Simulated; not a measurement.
# What r²SCAN and CCSD(T) cost for C6H6N2

C6H6N2 (SMILES C#Cc1cnc(C)[nH]1) has 14 atoms, and is taken here as neutral and with spin multiplicity 1. A run at the CCSD(T)/def2-SVP level (142 basis functions) took 76 s, on 2 threads of an Arm Neoverse V1. Every run below took under five minutes.

Neighbour distances: C–N 1.32 to 1.39 Å, C–C 1.22 to 1.49 Å, N–H 1.01 Å, C–H 1.07 to 1.10 Å. Single points, run with an electronic-structure code. Each run used 2 threads of an Arm Neoverse V1.
- PBE0 (def2-SVPD, 208 functions; also forces): 12 s; energy −341.06147 hartree, HOMO–LUMO gap 5.71 eV, dipole 3.19 D
- MP2 (def2-TZVPP, 332 functions; 8 frozen orbitals): 22 s; energy −341.00336 hartree, correlation energy −1.34452 hartree
- CCSD(T) (def2-SVP, 142 functions; 8 frozen orbitals): 76 s; energy −340.47466 hartree, correlation energy −1.19363 hartree

No ratio to PBE0/def2-SVPD is drawn for MP2/def2-TZVPP or CCSD(T)/def2-SVP, since the runs differ in settings.

Another geometry was used too. Neighbour distances: C–N 1.31 to 1.38 Å, C–C 1.20 to 1.48 Å, N–H 1.01 Å, C–H 1.05 to 1.09 Å. Single point, run with an electronic-structure code. Settings: def2-SVP (142 functions); no search from other starts. r²SCAN-D4 took 4.2 s on 2 threads of an Arm Neoverse V1. Result: energy −341.24302 hartree, HOMO–LUMO gap 4.38 eV.

The CCSD(T)/def2-SVP run was launched with `dft run input.yaml --threads 2 --pin off --max-ram 5220MiB --events-out events.jsonl --progress --plain --runs-dir runs`.

Each time is the wall time of a single run on a shared host, where other jobs can slow it. The times of the program are those of a development build of December 2026. Unless noted, its times include a search for a lower state from other starts. Results belong to these settings; their convergence is not shown here.
